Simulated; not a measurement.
# How long does HSE06 take for In20As20PH3?

The system is a slab of composition In20As20PH3. A run at the HSE06-D3(BJ) level (44 atoms, 2×2×1 k mesh) took 2.3 min, on one NVIDIA H100 GPU and 2 threads of an AMD EPYC 7R13 (Zen 3).

Cell: 44 atoms, edges of 8.567, 12.116 and 24.067 Å, angles of 90°. Single points, run with an electronic-structure code. Settings: a 2×2×1 k mesh; no spin polarisation. Each one ran with one NVIDIA H100 GPU and 2 threads of an AMD EPYC 7R13 (Zen 3).
- LDA (plane waves to 420 eV with PAW; also forces): 3.9 s; gap 0.19 eV, largest force 1.301 eV/Å
- PBE (plane waves to 420 eV with PAW; also forces): 3.9 s; gap 0.30 eV, largest force 1.150 eV/Å
- r²SCAN (plane waves to 500 eV with PAW; also forces): 6.9 s; gap 0.54 eV, largest force 1.226 eV/Å
- HSE06-D3(BJ) (plane waves to 420 eV with PAW): 2.3 min; gap 0.83 eV

No ratio to PBE is drawn for r²SCAN or HSE06-D3(BJ), since the runs differ in settings. The gap is 0.53 eV wider with HSE06-D3(BJ) than with PBE. The forces show that the atoms are well away from equilibrium.

Each time is the wall time of a single run on a host shared with other jobs, which makes it rough. Other jobs may have used the GPU too. The times of the program are those of a development build of December 2026. Gaps lie between the cell's highest filled and lowest empty level on the k mesh. The results hold for the settings shown, and need not be converged.
